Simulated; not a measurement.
# What PBE and r²SCAN cost for CoPtO2

The system is a crystal of composition CoPtO2. A relaxation of cell and atoms at the r²SCAN level (4 atoms, 18×18×18 k mesh) took 8.9 min, on 2 threads of an AMD EPYC (Zen 3).

Starting cell: 4 atoms, space group R-3m, edges of 6.159 Å, angles of 26.5°, 10.26 Å³ per atom. Relaxations of cell and atoms, run with an electronic-structure code. Settings: an 18×18×18 k mesh; no spin polarisation.

| Method | Basis | Relaxed volume (Å³/atom) | Gap (eV) | Wall time | Hardware | Notes |
| --- | --- | --- | --- | --- | --- | --- |
| PBE | PAW, 420 eV | 10.52 | none | 10 min | 1 thread, Arm Neoverse N1 | also fields on a grid |
| r²SCAN | PAW, 500 eV | 10.23 | none | 8.9 min | 2 threads, AMD EPYC (Zen 3) |  |

No ratio is drawn from the two times, since the runs differ in hardware and settings.

The r²SCAN run was launched with `dft run input.yaml --threads 2 --pin off --max-ram 5120MiB --backend cpu --events-out ev --progress --plain --runs-dir out`.

Each time is the wall time of a single run on a host shared with other jobs, which makes it rough. The times of the program are those of a development build of December 2026. Results belong to these settings; their convergence is not shown here.
